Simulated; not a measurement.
# The cost of calculations on BaCrF6

The system is a crystal of composition BaCrF6. A run at the r²SCAN level (8 atoms, 6×6×6 k mesh) needed 10 min, on 1 thread of an Intel Xeon at 2.7 GHz.

Cell: 8 atoms, space group Fm-3m, edges of 6.280 Å, angles of 60°, 21.89 Å³ per atom. Single points with forces, stress and populations, computed with an electronic-structure code. Settings: spin-polarised. Hardware for each run: 1 thread of an Intel Xeon at 2.7 GHz.
- PBE (plane waves to 420 eV with PAW; 4×4×4 mesh): 14 s; no gap, pressure 0.0 GPa, largest force 0.003 eV/Å, net moment 2.00 μB
- r²SCAN (plane waves to 500 eV with PAW; 6×6×6 mesh): 10 min; gap 0.79 eV, pressure −1.6 GPa, largest force 0.370 eV/Å, net moment 2.00 μB

No ratio is drawn from the two times, since the runs differ in settings.

The r²SCAN run was launched with `dft run input.yaml --threads 1 --pin off --max-ram 2560MiB --backend cpu --events-out ev --progress --plain --runs-dir out`.

Times are wall-clock times, each measured once on a shared host, where other jobs can slow it. The times of the program are those of a development build of December 2026. With spin, its times can include a search for a lower state. Gaps are read on the k mesh, which can miss the band edges. Some runs may not have reached the lowest state. The results hold for the settings shown, and need not be converged.
